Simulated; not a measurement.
# Timings for C2H6BN: BLYP, CCSD(T) and more

C2H6BN (SMILES C=NBC) has 10 atoms, and is taken here as neutral and with spin multiplicity 1. A run at the CCSD(T)/def2-TZVPP level (208 basis functions) needed 22 s, on 2 threads of an Intel Xeon 6975P-C (Granite Rapids). Every run below took under a minute.

Neighbour distances include: C–N 1.24 Å, B–N 1.36 Å, B–C 1.57 Å, C–H 1.09 Å. Single points, computed with an electronic-structure code. Hardware for each run: 2 threads of an Intel Xeon 6975P-C (Granite Rapids).

| Method | Basis | Energy (hartree) | Correlation energy (hartree) | HOMO–LUMO gap (eV) | Dipole (D) | Wall time | Notes |
| --- | --- | --- | --- | --- | --- | --- | --- |
| BLYP-D4 | def2-TZVPP (208 functions) | −159.43613 | – | 4.46 | – | 1.2 s |  |
| revPBE-D4 | def2-TZVPP (208 functions) | −159.46450 | – | 4.48 | – | 1.1 s |  |
| B97M-V | def2-TZVPP (208 functions) | −159.49569 | – | 5.06 | – | 3.7 s |  |
| r²SCAN-D4 | def2-TZVPP (208 functions) | −159.39253 | – | 4.89 | 1.58 | 2.3 s | also forces |
| HSE06-D4 | def2-TZVPP (208 functions) | −159.28390 | – | 6.04 | – | 1.6 s |  |
| PBE0-D4 | def2-TZVPP (208 functions) | −159.29380 | – | 6.83 | – | 1.4 s |  |
| r²SCANh-D4 | def2-TZVPP (208 functions) | −159.38494 | – | 5.79 | – | 2.0 s |  |
| PBE-QIDH | def2-TZVPP (208 functions) | −159.26130 | – | – | – | 2.6 s | 4 frozen orbitals |
| MP2 | def2-QZVPP (408 functions) | −159.11875 | −0.68173 | – | – | 12 s | 4 frozen orbitals |
| RPA@PBE | def2-TZVPP (208 functions) | −159.46477 | −1.07741 | – | – | 3.0 s | 4 frozen orbitals |
| CCSD(T) | def2-TZVPP (208 functions) | −159.13534 | −0.70581 | – | – | 22 s | 4 frozen orbitals |

With matching settings and hardware, PBE-QIDH/def2-TZVPP took about 2.2 times as long as BLYP-D4/def2-TZVPP, RPA@PBE/def2-TZVPP about 2.5 times and CCSD(T)/def2-TZVPP about 18 times. No ratio to BLYP-D4/def2-TZVPP is drawn for r²SCAN-D4/def2-TZVPP or MP2/def2-QZVPP, since the runs differ in settings.

The CCSD(T)/def2-TZVPP run was launched with `dft run in.yaml --threads 2 --pin off --events-out ev --progress --plain --max-ram 4352MiB`.

Times are wall-clock times, each measured once on a shared host, where other jobs can slow it. The program was a development build of December 2026, and later builds may differ in speed. Unless noted, its times include a search for a lower state from other starts. Results belong to these settings; their convergence is not shown here.
